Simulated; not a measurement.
What PBE and PBE0 cost for C9H20N

C9H20N has 30 atoms, and is taken here as neutral and with spin multiplicity 2. A run at the PBE0-D4/def2-TZVP level (430 basis functions) finished in 44 s, on 4 threads of an Intel Xeon at 2.6 GHz. Every run below took under five minutes.

Neighbour distances: C–N 1.49 to 1.54 Å, C–C 1.52 to 1.53 Å, C–H 1.10 to 1.11 Å. Single points, run with an electronic-structure code. Settings: def2-TZVP (430 functions); unrestricted; no search from other starts. Hardware for each run: 4 threads of an Intel Xeon at 2.6 GHz.

Method   Energy (hartree)  Wall time  Notes
BLYP-D4  −409.56125        13 s       started from an earlier run
PBE-D4   −409.20281        14 s       started from an earlier run
PBE0-D4  −409.26256        44 s

No ratio to PBE-D4 is drawn for PBE0-D4, since the runs differ in settings.

The starting geometry is the same as above. Geometry optimisation, computed with an electronic-structure code. Settings: def2-SVP (240 functions); unrestricted; no search from other starts. r²SCAN-D4 took 2.1 min on 4 threads of an Intel Xeon at 2.6 GHz. Result: energy −409.04397 hartree, dipole 1.71 D.

The PBE0-D4/def2-TZVP run was launched with:
    dft run in.yaml --threads 4 --pin off --events-out ev --progress --plain --max-ram 6963MiB

Each time is the wall time of a single run on a host shared with other jobs, which makes it rough. The times of the program are those of a development build of December 2026. Results belong to these settings; their convergence is not shown here.
